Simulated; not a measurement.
The cost of calculations on C4H6Na

C4H6Na has 11 atoms, and is taken here with a charge of +1 and with spin multiplicity 1. A run at the r²SCAN-D4/def2-SVP level (101 basis functions) finished in 5.7 s, on 2 threads of an Intel Xeon at 2.5 GHz (Skylake/Cascade Lake).

Neighbour distances: Na–C 2.61 to 2.69 Å, C–C 1.31 to 1.53 Å, Na–H 2.13 Å, C–H 1.08 to 1.10 Å. Single points, run with an electronic-structure code. Each run used 2 threads of an Intel Xeon at 2.5 GHz (Skylake/Cascade Lake).

Method     Basis                     Energy (hartree)  Wall time  Notes
r²SCAN-D4  def2-SVP (101 functions)  −317.76830        5.7 s      no search from other starts
HF         STO-3G (35 functions)     −312.81153        1.0 s

No ratio is drawn from the two times, since the runs differ in settings.

The r²SCAN-D4/def2-SVP run was launched with:
    dft run input.yaml --threads 2 --pin off --max-ram 4350MiB --events-out events.jsonl --progress --plain --runs-dir runs

Each time is the wall time of a single run on a host shared with other jobs, which makes it rough. The times of the program are those of a development build of December 2026. Unless noted, its times include a search for a lower state from other starts. The results hold for the settings shown, and need not be converged.
